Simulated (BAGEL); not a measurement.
# The cost of calculations on C3H4NO

C3H4NO has 9 atoms, and is taken here with a charge of +1 and with spin multiplicity 1. A run at the B3LYP/def2-SVP level (90 basis functions) took 8.1 s in BAGEL, on 1 thread of an Arm Neoverse V2. Every run below took under ten seconds.

Neighbour distances: C–O 1.16 Å, C–N 1.31 to 1.42 Å, C–C 1.33 Å, C–H 1.09 to 1.10 Å. Single points, computed with BAGEL 1.2.2. Settings: def2-SVP (90 functions); density fitting with qzvpp-jkfit. Each run used 1 thread of an Arm Neoverse V2.
- HF: 1.4 s; energy −244.70014 hartree, HOMO–LUMO gap 12.39 eV
- B3LYP: 8.1 s; energy −246.14905 hartree, HOMO–LUMO gap 3.98 eV
- PBE0: 7.8 s; energy −245.86355 hartree, HOMO–LUMO gap 4.44 eV

No ratio to HF is drawn for B3LYP or PBE0, because of a very short run.

The B3LYP run was launched with `BAGEL_NUM_THREADS=1 BAGEL calc.json > calc.out`.

Times are wall-clock times, each measured once on a host shared with other jobs, which makes it rough. Results belong to these settings; their convergence is not shown here.
